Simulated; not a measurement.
# The cost of calculations on In12Sb12H32

In12Sb12H32 has 56 atoms, and is taken here as neutral and with spin multiplicity 1. A run at the PBE0-D4/def2-TZVP level (1392 basis functions) finished in 15 s, on one NVIDIA H100 GPU and 11 threads of an AMD EPYC 7R13 (Zen 3), building on an earlier run. Every run below took under a minute.

Neighbour distances: In–Sb 2.79 to 2.94 Å, Sb–H 1.70 to 1.71 Å, In–H 1.72 to 1.74 Å. Single points, computed with an electronic-structure code. Settings: def2-TZVP (1392 functions); no search from other starts; density fitting; core potential; started from an earlier run. Each one ran with one NVIDIA H100 GPU and 11 threads of an AMD EPYC 7R13 (Zen 3).

| Method | Energy (hartree) | HOMO–LUMO gap (eV) | Dipole (D) | Wall time | Notes |
| --- | --- | --- | --- | --- | --- |
| PBE-D4 | −5184.44510 | 2.64 | 3.83 | 11 s | also forces |
| r²SCAN-D4 | −5186.44488 | 2.98 | 4.00 | 12 s | also forces |
| PBE0-D4 | −5184.62390 | 4.08 | – | 15 s |  |

No ratio to PBE-D4 is drawn for r²SCAN-D4 or PBE0-D4, because of different settings or a start from an earlier run.

The PBE0-D4 run was launched with `dft run in.yaml --threads 11 --pin off --events-out ev --progress --plain --max-ram 110592MiB --backend cuda --devices 0, --max-vram 75GiB`.

Each time is the wall time of a single run on a host shared with other jobs, which makes it rough. The times of the program are those of a development build of December 2026. Results belong to these settings; their convergence is not shown here.
